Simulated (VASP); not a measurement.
The cost of calculations on K2InSbF6

The system is a crystal of composition K2InSbF6. A run at the r²SCAN level (10 atoms, 6×6×6 k mesh) took 48 min in VASP, with 1 MPI rank on an AMD EPYC (Zen 5).

Cell: 10 atoms, space group Cm, edges of 6.735, 6.473 and 6.757 Å, angles of 61.2°, 57.3° and 58.8°, 20.35 Å³ per atom. Single points with forces and stress, computed with VASP 6.6.1. Settings: plane waves to 520 eV with PAW (F, In_d, K_sv, Sb); a 6×6×6 k mesh; no spin polarisation.

Method  Gap (eV)  Pressure (GPa)  Largest force (eV/Å)  Wall time  Hardware
LDA     1.16      −0.5            0.966                 11 min     1 MPI rank, Intel Xeon (Emerald Rapids)
r²SCAN  1.48      2.0             1.008                 48 min     1 MPI rank, AMD EPYC (Zen 5)

No ratio is drawn from the two times, since the runs differ in hardware. From LDA to r²SCAN the gap goes from 1.16 to 1.48 eV. The forces show that the atoms are well away from equilibrium. The time of r²SCAN includes a first step with PBE, which took 9.9 min.

Each step of the r²SCAN run was launched with:
    mpirun -np 1 vasp_std > vasp.out

Times are wall-clock times, each measured once on a host shared with other jobs, which makes it rough. Gaps are read on the k mesh, which can miss the band edges. Results belong to these settings; their convergence is not shown here.
